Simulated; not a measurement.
# C5H5BClF at 3 levels of theory: results, times and hardware

C5H5BClF (SMILES C=CCC#CB(F)Cl) has 13 atoms, and is taken here as neutral and with spin multiplicity 1. A run at the CCSD(T)/def2-SVP level (141 basis functions) finished in 48 s, on 4 threads of an Arm Neoverse N1. Every run below took under a minute.

Neighbour distances include: B–Cl 1.76 Å, B–F 1.32 Å, C–C 1.22 to 1.51 Å, B–C 1.51 Å. Single points, computed with an electronic-structure code. Each one ran with 4 threads of an Arm Neoverse N1.

| Method | Basis | Energy (hartree) | Correlation energy (hartree) | Wall time | Notes |
| --- | --- | --- | --- | --- | --- |
| MP2 | def2-TZVPP (329 functions) | −777.36216 | −1.30933 | 17 s | 12 frozen orbitals |
| CCSD(T) | def2-SVP (141 functions) | −776.66743 | −1.13512 | 48 s | 12 frozen orbitals |

No ratio is drawn from the two times, since the runs differ in settings.

Another geometry was used too. Neighbour distances include: B–Cl 1.72 Å, B–F 1.33 Å, C–C 1.21 to 1.50 Å, B–C 1.50 Å. Single point, computed with an electronic-structure code. Settings: def2-SVP (141 functions); no search from other starts. r²SCAN-D4 took 2.8 s on 4 threads of an Arm Neoverse N1. Result: energy −777.87491 hartree.

The CCSD(T)/def2-SVP run was launched with `dft run input.yaml --threads 4 --pin off --max-ram 7830MiB --events-out events.jsonl --progress --plain --runs-dir runs`.

Times are wall-clock times, each measured once on a host shared with other jobs, which makes it rough. The program was a development build of December 2026, and later builds may differ in speed. Unless noted, its times include a search for a lower state from other starts. The results hold for the settings shown, and need not be converged.
